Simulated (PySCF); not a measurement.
# What CAM-B3LYP and PBE0 cost for C5H4ClFO

C5H4ClFO (SMILES FCc1ccc(Cl)o1) has 12 atoms, and is taken here as neutral and with spin multiplicity 1. A TDDFT calculation at the PBE0/def2-SVPD level (205 basis functions) took 21 s in PySCF, on 1 thread of an Intel Xeon 6975P-C (Granite Rapids).

Neighbour distances include: C–Cl 1.70 Å, C–F 1.38 Å, C–O 1.34 to 1.36 Å, C–C 1.36 to 1.49 Å. TDDFT calculation with polarisability, computed with PySCF 2.14.0 (with in-house routines). Settings: def2-SVPD (205 functions); density fitting. PBE0 (6 singlets and 2 triplets) took 21 s on 1 thread of an Intel Xeon 6975P-C (Granite Rapids). Result: lowest singlet excitation 5.67 eV, HOMO–LUMO gap 6.26 eV.

Another geometry was used too. Neighbour distances include: C–Cl 1.70 Å, C–F 1.38 Å, C–O 1.34 to 1.36 Å, C–C 1.37 to 1.48 Å. TDDFT calculation with polarisability, run with PySCF 2.14.0 (with in-house routines). Settings: def2-SVPD (205 functions); density fitting; continuum solvent, cyclohexane. CAM-B3LYP (6 singlets) took 53 s on 1 thread of an Arm Neoverse N1. Result: lowest singlet excitation 5.68 eV, HOMO–LUMO gap 8.61 eV.

Times are wall-clock times, each measured once on a shared host, where other jobs can slow it. The results hold for the settings shown, and need not be converged.
